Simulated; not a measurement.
# What HF and r²SCAN cost for C2H3Se

C2H3Se has 6 atoms, and is taken here as neutral and with spin multiplicity 2. A run at the r²SCAN-D4/def2-SVP level (75 basis functions) took 16 s, on 1 thread of an AMD EPYC (Zen 3).

Neighbour distances: C–C 1.20 Å, Se–H 1.45 Å, C–H 1.05 Å. No bond of normal length joins C2H2 and HSe, which come within 2.34 Å. Single points, computed with an electronic-structure code. Settings: unrestricted. Each one ran with 1 thread of an AMD EPYC (Zen 3).
- r²SCAN-D4 (def2-SVP, 75 functions; no search from other starts): 16 s; energy −2479.02852 hartree
- HF (STO-3G, 31 functions): 6.6 s; energy −2449.95178 hartree

No cost ratio is given, since the runs differ in settings. A busy host probably lengthened the run of HF/STO-3G.

The r²SCAN-D4/def2-SVP run was launched with `dft run input.yaml --threads 1 --pin off --max-ram 2610MiB --events-out events.jsonl --progress --plain --runs-dir runs`.

Each time is the wall time of a single run on a host shared with other jobs, which makes it rough. The times of the program are those of a development build of December 2026. Unless noted, its times include a search for a lower state from other starts. Results belong to these settings; their convergence is not shown here.
